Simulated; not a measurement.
# C5H6F2O2 at 3 levels of theory: results, times and hardware

C5H6F2O2 (SMILES FC1OC2CC1C(F)O2) has 15 atoms, and is taken here as neutral and with spin multiplicity 1. A run at the CCSD(T)/def2-SVP level (156 basis functions) finished in 71 s, on 4 threads of an Arm Neoverse V1. Every run below took under five minutes.

Neighbour distances: C–F 1.37 to 1.38 Å, C–O 1.40 to 1.43 Å, C–C 1.53 to 1.54 Å, C–H 1.09 to 1.10 Å. Single points, run with an electronic-structure code. Hardware for each run: 4 threads of an Arm Neoverse V1.
- MP2 (def2-TZVPP, 363 functions; 9 frozen orbitals): 12 s; energy −543.41981 hartree, correlation energy −1.77570 hartree
- CCSD(T) (def2-SVP, 156 functions; 9 frozen orbitals): 71 s; energy −542.48836 hartree, correlation energy −1.48865 hartree

No cost ratio is given, since the runs differ in settings.

Another geometry was used too. Neighbour distances: C–F 1.37 to 1.38 Å, C–O 1.39 to 1.42 Å, C–C 1.53 to 1.54 Å, C–H 1.08 to 1.10 Å. Single point, computed with an electronic-structure code. Settings: def2-SVP (156 functions); no search from other starts. r²SCAN-D4 took 2.4 s on 4 threads of an Arm Neoverse V1. Result: energy −543.58822 hartree.

The CCSD(T)/def2-SVP run was launched with `dft run input.yaml --threads 4 --pin off --max-ram 7830MiB --events-out events.jsonl --progress --plain --runs-dir runs`.

Each time is the wall time of a single run on a shared host, where other jobs can slow it. The times of the program are those of a development build of December 2026. Unless noted, its times include a search for a lower state from other starts. Results belong to these settings; their convergence is not shown here.
